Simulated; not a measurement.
# The cost of calculations on GeN2

GeN2 has 3 atoms, and is taken here as neutral and with spin multiplicity 5, which need not be its ground state. A run at the CCSDT(Q)/cc-pVDZ level (55 basis functions) finished in 77 s, on 1 thread of an Arm Neoverse V1. Every run below took under five minutes.

Neighbour distances: Ge–N 1.96 Å, N–N 1.12 Å. Single points, run with an electronic-structure code.

| Method | Basis | Energy (hartree) | Correlation energy (hartree) | Dipole (D) | Wall time | Hardware | Notes |
| --- | --- | --- | --- | --- | --- | --- | --- |
| LDA | cc-pVDZ (55 functions) | −2182.15257 | – | – | 7.0 s | 1 thread, Arm Neoverse V1 | unrestricted |
| PBE | cc-pVDZ (55 functions) | −2185.77173 | – | – | 10 s | 1 thread, Arm Neoverse V1 | unrestricted |
| r²SCAN | cc-pVDZ (55 functions) | −2186.13856 | – | 2.37 | 37 s | 1 thread, Arm Neoverse V1 | unrestricted; also forces |
| HF | cc-pVDZ (55 functions) | −2184.03502 | – | – | 3.2 s | 1 thread, Arm Neoverse V1 | unrestricted |
| B3LYP | cc-pVDZ (55 functions) | −2186.23859 | – | – | 3.6 s | 1 thread, Arm Neoverse V1 | unrestricted |
| ωB97M-V | cc-pVDZ (55 functions) | −2186.05327 | – | 3.66 | 15 s | 1 thread, Arm Neoverse V1 | unrestricted; also forces |
| ωB97X-V | cc-pVDZ (55 functions) | −2185.95727 | – | – | 10 s | 1 thread, Arm Neoverse V1 | unrestricted |
| B2PLYP | cc-pVDZ (55 functions) | −2185.68355 | – | – | 12 s | 1 thread, Arm Neoverse V1 | 16 frozen orbitals; unrestricted |
| MP2 | cc-pVDZ (55 functions) | −2184.35382 | −0.32727 | – | 9.0 s | 1 thread, Arm Neoverse V1 | 16 frozen orbitals; restricted open-shell; also forces |
| RPA@PBE | cc-pVDZ (55 functions) | −2184.52040 | −0.55967 | – | 15 s | 1 thread, Arm Neoverse V1 | 16 frozen orbitals; unrestricted |
| CCSD(T) | cc-pVDZ (55 functions) | −2184.38672 | −0.36402 | – | 33 s | 1 thread, Arm Neoverse V1 | 16 frozen orbitals; unrestricted; also forces |
| CCSD(T) | def2-TZVPP (110 functions) | −2184.53565 | −0.43777 | – | 29 s | 1 × NVIDIA H100 + 2 threads, AMD EPYC 7R13 (Zen 3) | 16 frozen orbitals; restricted open-shell |
| CCSDT(Q) | cc-pVDZ (55 functions) | −2184.38974 | −0.36704 | – | 77 s | 1 thread, Arm Neoverse V1 | 16 frozen orbitals; unrestricted |

No ratio to PBE/cc-pVDZ is drawn for the higher levels, because of different hardware or settings or searches for a lower state. Some correlated runs don't start from the lowest Hartree–Fock determinant. CCSDT(Q)/cc-pVDZ lies 3.02 millihartree below CCSD(T)/cc-pVDZ. A busy host probably lengthened the run of CCSD(T)/def2-TZVPP.

The CCSDT(Q)/cc-pVDZ run was launched with `dft run in.yaml --threads 1 --pin off --events-out ev --progress --plain --max-ram 2393MiB`.

Each time is the wall time of a single run on a host shared with other jobs, which makes it rough. Other jobs may have used the GPU too. The program was a development build of December 2026, and later builds may differ in speed. Unless noted, its times include a search for a lower state from other starts. The results hold for the settings shown, and need not be converged.
